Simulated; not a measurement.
# How long does r²SCAN take for TaNbO5?

The system is a crystal of composition TaNbO5. A relaxation of cell and atoms at the r²SCAN level (14 atoms, 6×6×4 k mesh) took 11 min, on 2 threads of an Intel Xeon at 2.5 GHz (Skylake/Cascade Lake).

Starting cell: 14 atoms, space group C2/m, edges of 5.439, 5.439 and 6.807 Å, angles of 101.4°, 101.4° and 90.4°, 13.80 Å³ per atom. Relaxation of cell and atoms, run with an electronic-structure code. Settings: plane waves to 500 eV with PAW; a 6×6×4 k mesh; no spin polarisation. r²SCAN took 11 min on 2 threads of an Intel Xeon at 2.5 GHz (Skylake/Cascade Lake). Result: relaxed volume 13.81 Å³/atom, gap 2.30 eV.

Starting cell: 14 atoms, space group C2/m, edges of 5.475, 5.475 and 6.856 Å, angles of 101.4°, 101.4° and 90.4°, 14.09 Å³ per atom. Relaxation of cell and atoms, run with an electronic-structure code. Settings: plane waves to 420 eV with PAW; a 6×6×4 k mesh; no spin polarisation. PBE took 4.9 min on 2 threads of an Intel Xeon at 2.5 GHz (Skylake/Cascade Lake). Result: relaxed volume 14.10 Å³/atom, gap 1.87 eV.

The r²SCAN run was launched with `dft run input.yaml --threads 2 --pin off --max-ram 5120MiB --backend cpu --events-out ev --progress --plain --runs-dir out`.

Each time is the wall time of a single run on a shared host, where other jobs can slow it. The times of the program are those of a development build of December 2026. Gaps are read on the k mesh, which can miss the band edges. Results belong to these settings; their convergence is not shown here.
